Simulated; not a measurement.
# What HF and r²SCAN cost for C2H3FInNa

C2H3FInNa has 8 atoms, and is taken here as neutral and with spin multiplicity 1. A run at the r²SCAN-D4/def2-SVP level (98 basis functions) finished in 2.1 s, on 2 threads of an Arm Neoverse V1. Every run below took under ten seconds.

Neighbour distances include: Na–In 3.09 Å, In–F 2.22 Å, Na–F 1.97 Å, C–C 1.20 Å. No bond of normal length joins C2H2 and NaInHF, which come within 2.48 Å. Single points, computed with an electronic-structure code. Each one ran with 2 threads of an Arm Neoverse V1.
- r²SCAN-D4 (def2-SVP, 98 functions; no search from other starts; core potential): 2.1 s; energy −529.99302 hartree
- HF (STO-3G, 54 functions): 0.46 s; energy −6017.12059 hartree

No cost ratio is given, since the runs differ in settings.

The r²SCAN-D4/def2-SVP run was launched with `dft run input.yaml --threads 2 --pin off --max-ram 4350MiB --events-out events.jsonl --progress --plain --runs-dir runs`.

Times are wall-clock times, each measured once on a host shared with other jobs, which makes it rough. The program was a development build of December 2026, and later builds may differ in speed. Unless noted, its times include a search for a lower state from other starts. The results hold for the settings shown, and need not be converged.
